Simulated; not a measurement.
# The cost of calculations on Tl3H4

Tl3H4 has 7 atoms, and is taken here as neutral and with spin multiplicity 2. A run at the CCSD(T)/def2-SVP level (98 basis functions) finished in 23 s, on 4 threads of an Arm Neoverse V2, building on an earlier run.

Neighbour distances: Tl–H 1.83 to 2.18 Å. Single points, run with an electronic-structure code. Settings: unrestricted; no search from other starts; core potential; started from an earlier run. Each run used 4 threads of an Arm Neoverse V2.

| Method | Basis | Energy (hartree) | Correlation energy (hartree) | Dipole (D) | Wall time | Notes |
| --- | --- | --- | --- | --- | --- | --- |
| PBE-D4 | def2-TZVP (174 functions) | −520.01516 | – | 2.79 | 3.1 s | also forces |
| B97M-V | def2-TZVP (174 functions) | −519.90474 | – | – | 11 s |  |
| r²SCAN-D4 | def2-TZVP (174 functions) | −520.14557 | – | – | 6.5 s |  |
| LC-ωPBE | def2-TZVP (174 functions) | −519.96296 | – | – | 3.8 s |  |
| PBE0-D4 | def2-TZVP (174 functions) | −519.90038 | – | – | 5.0 s |  |
| ωB97X-V | def2-TZVP (174 functions) | −519.79663 | – | – | 11 s |  |
| MP2 | def2-TZVP (174 functions) | −517.92941 | −1.13543 | – | 3.6 s | 12 frozen orbitals |
| CCSD(T) | def2-SVP (98 functions) | −517.10550 | −0.32568 | – | 23 s | 12 frozen orbitals |

No ratio to PBE-D4/def2-TZVP is drawn for the higher levels, since the runs differ in settings.

The CCSD(T)/def2-SVP run was launched with `dft run in.yaml --threads 4 --pin off --events-out ev --progress --plain --max-ram 4787MiB`.

Times are wall-clock times, each measured once on a host shared with other jobs, which makes it rough. The times of the program are those of a development build of December 2026. The results hold for the settings shown, and need not be converged.
